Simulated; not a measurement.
# Timings for SnH5O: PBE, CCSD(T) and more

SnH5O has 7 atoms, and is taken here with a charge of +1 and with spin multiplicity 1. A run at the CCSD(T)/def2-TZVPP level (151 basis functions) finished in 9.0 s, on 2 threads of an Intel Xeon 6975P-C (Granite Rapids). Every run below took under ten seconds.

Neighbour distances: Sn–H 1.69 to 1.72 Å, O–H 0.96 Å. No bond of normal length joins H2O and SnH3, which come within 1.79 Å. Single points, run with an electronic-structure code. Settings: def2-TZVPP (151 functions); core potential. Each one ran with 2 threads of an Intel Xeon 6975P-C (Granite Rapids).
- PBE-D4: 0.75 s; energy −292.15204 hartree
- r²SCAN-D4: 1.3 s; energy −292.27814 hartree
- B3LYP-D4: 1.0 s; energy −292.32681 hartree
- PBE0-D4: 1.0 s; energy −292.16383 hartree, HOMO–LUMO gap 5.04 eV
- ωB97M-V: 2.5 s; energy −292.15122 hartree
- CCSD(T) (5 frozen orbitals): 9.0 s; energy −291.46907 hartree, correlation energy −0.60931 hartree

At the same numerical settings on the same kind of machine, ωB97M-V took about 1.9 times as long as r²SCAN-D4, and CCSD(T) about 6.9 times.

The CCSD(T) run was launched with `dft run in.yaml --threads 2 --pin off --events-out ev --progress --plain --max-ram 4352MiB`.

Each time is the wall time of a single run on a shared host, where other jobs can slow it. The program was a development build of December 2026, and later builds may differ in speed. Unless noted, its times include a search for a lower state from other starts. Results belong to these settings; their convergence is not shown here.
